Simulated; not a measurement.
The cost of calculations on C3H6AlCl2N

C3H6AlCl2N (SMILES CC#[N+][Al-]([CH3])([Cl])[Cl]) has 13 atoms, and is taken here as neutral and with spin multiplicity 1. A run at the CCSD(T)/def2-SVP level (140 basis functions) needed 15 s, on 4 threads of an Arm Neoverse V2. Every run below took under a minute.

Neighbour distances include: Al–Cl 2.13 Å, Al–N 2.00 Å, Al–C 1.94 Å, C–N 1.14 Å. Single points, computed with an electronic-structure code. Hardware for each run: 4 threads of an Arm Neoverse V2.

Method      Basis                       Energy (hartree)  Correlation energy (hartree)  HOMO–LUMO gap (eV)  Dipole (D)  Wall time  Notes
BLYP-D4     def2-TZVPP (334 functions)  −1335.73754       –                             4.04                –           3.2 s
revPBE-D4   def2-TZVPP (334 functions)  −1335.54223       –                             4.10                –           2.9 s
B97M-V      def2-TZVPP (334 functions)  −1335.49373       –                             4.76                –           14 s
r²SCAN-D4   def2-TZVPP (334 functions)  −1335.60643       –                             4.58                9.36        7.0 s      also forces
HSE06-D4    def2-TZVPP (334 functions)  −1335.13973       –                             5.64                –           7.0 s
PBE0-D4     def2-TZVPP (334 functions)  −1335.17167       –                             6.43                –           5.5 s
r²SCAN0-D4  def2-TZVPP (334 functions)  −1335.57608       –                             6.75                –           8.5 s
B2PLYP      def2-TZVPP (334 functions)  −1335.27000       –                             –                   –           9.0 s      19 frozen orbitals
MP2         def2-TZVPP (334 functions)  −1333.90290       −1.14427                      –                   –           6.5 s      19 frozen orbitals
RPA@PBE     def2-TZVPP (334 functions)  −1334.55520       −1.87058                      –                   –           8.5 s      19 frozen orbitals
CCSD(T)     def2-SVP (140 functions)    −1333.14603       −0.98141                      –                   –           15 s       19 frozen orbitals

On like hardware and at like settings, B2PLYP/def2-TZVPP took about 2.9 times as long as BLYP-D4/def2-TZVPP, MP2/def2-TZVPP about 2.1 times and RPA@PBE/def2-TZVPP about 2.7 times. No ratio to BLYP-D4/def2-TZVPP is drawn for r²SCAN-D4/def2-TZVPP or CCSD(T)/def2-SVP, since the runs differ in settings.

The CCSD(T)/def2-SVP run was launched with:
    dft run in.yaml --threads 4 --pin off --events-out ev --progress --plain --max-ram 11315MiB

Each time is the wall time of a single run on a host shared with other jobs, which makes it rough. The times of the program are those of a development build of December 2026. Unless noted, its times include a search for a lower state from other starts. The results hold for the settings shown, and need not be converged.
